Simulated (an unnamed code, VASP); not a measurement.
# The cost of calculations on LaS

The system is a crystal of composition LaS. A relaxation of cell and atoms at the B3LYP level (2 atoms, 4×4×4 k mesh) needed 46 s in the unnamed code, on 2 threads of an AMD EPYC 7R43 (Zen 3).

Starting cell: 2 atoms, space group Fm-3m, edges of 4.139 Å, angles of 60°, 25.08 Å³ per atom. Relaxations of cell and atoms, computed with the unnamed code. Settings: no spin polarisation.

| Method | Basis | k mesh | Relaxed volume (Å³/atom) | Gap (eV) | Wall time | Hardware |
| --- | --- | --- | --- | --- | --- | --- |
| LDA | PAW, 420 eV | 8×8×8 | 24.00 | none | 3.3 s | 2 threads, Arm Neoverse V1 |
| PBE | PAW, 420 eV | 8×8×8 | 25.47 | none | 2.8 s | 2 threads, Arm Neoverse V1 |
| r²SCAN | PAW (an earlier set), 500 eV | 9×9×9 | 25.53 | none | 14 s | 2 threads, Arm Neoverse V1 |
| HF | PAW, 420 eV | 4×4×4 | 27.73 | none | 48 s | 2 threads, Arm Neoverse V2 |
| B3LYP | PAW, 420 eV | 4×4×4 | 26.32 | none | 46 s | 2 threads, AMD EPYC 7R43 (Zen 3) |
| HSE06 | PAW, 420 eV | 4×4×4 | 25.14 | none | 32 s | 2 threads, Arm Neoverse V1 |
| PBE0 | PAW, 420 eV | 4×4×4 | 25.14 | none | 35 s | 2 threads, Arm Neoverse V1 |

No ratio to PBE is drawn for the higher levels, since the runs differ in hardware or settings.

The cell is the same as at the start above. Single points, computed with VASP 6.6.1. Settings: no spin polarisation.

| Method | Basis | k mesh | Gap (eV) | Pressure (GPa) | Hardware | Notes |
| --- | --- | --- | --- | --- | --- | --- |
| PBE | PAW (La, S), 520 eV | 8×8×8 | none | 1.1 | 1 MPI rank, Intel Xeon Platinum 8488C (Sapphire Rapids) |  |
| r²SCAN | PAW (La, S), 520 eV | 4×4×4 | none | 1.5 | 1 MPI rank, Intel Xeon Platinum 8259CL (Cascade Lake) | also fields on a grid |
| r²SCANh | PAW (La, S), 440 eV | 4×4×4 | none | 1.0 | 1 MPI rank, Intel Xeon Platinum 8488C (Sapphire Rapids) |  |

The B3LYP run was launched with `dft run input.yaml --threads 2 --pin off --max-ram 5632MiB --backend cpu --events-out ev --progress --plain --runs-dir out`.

Each time is the wall time of a single run on a shared host, where other jobs can slow it. The times of the unnamed code are those of a development build of December 2026. The 4×4×4 mesh is coarse, and a denser one would cost more. Some runs may not have reached the lowest state. The results hold for the settings shown, and need not be converged.
